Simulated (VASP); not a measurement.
# What PBE and r²SCAN cost for DyCo2Si2

The system is a crystal of composition DyCo2Si2. A run at the r²SCAN level (5 atoms, 6×6×6 k mesh) finished in 5.1 h in VASP, with 1 MPI rank on an Intel Xeon (Emerald Rapids).

Cell: 5 atoms, space group I4/mmm, edges of 5.586 Å, angles of 139.4°, 139.4° and 58.8°, 14.64 Å³ per atom. Single point with forces, stress and fields on a grid, run with VASP 6.6.1. Settings: plane waves to 600 eV with PAW (Co, Dy, Si); a 7×7×7 k mesh; no spin polarisation. PBE took 9.7 min with 1 MPI rank on an Intel Xeon 6975P-C (Granite Rapids). Result: no gap, pressure −0.6 GPa, largest force 1.599 eV/Å.

The forces show that the atoms are well away from equilibrium.

Another cell: 5 atoms, space group I4/mmm, edges of 5.674 Å, angles of 139°, 139° and 59.4°, 15.60 Å³ per atom. Single point with forces, stress, populations and fields on a grid, run with VASP 6.6.1. Settings: plane waves to 800 eV with PAW (Co, Dy, Si); a 6×6×6 k mesh; spin-polarised; symmetry off. r²SCAN took 5.1 h with 1 MPI rank on an Intel Xeon (Emerald Rapids). Result: no gap, pressure −11.2 GPa, largest force 1.947 eV/Å, net moment 5.00 μB.

The forces show that the atoms are well away from equilibrium. The time of r²SCAN includes a first step with PBE, which took 1.9 h.

Each step of the r²SCAN run was launched with `mpirun -np 1 vasp_std > vasp.out`.

Each time is the wall time of a single run on a shared host, where other jobs can slow it. Some runs may not have reached the lowest state. The results hold for the settings shown, and need not be converged.
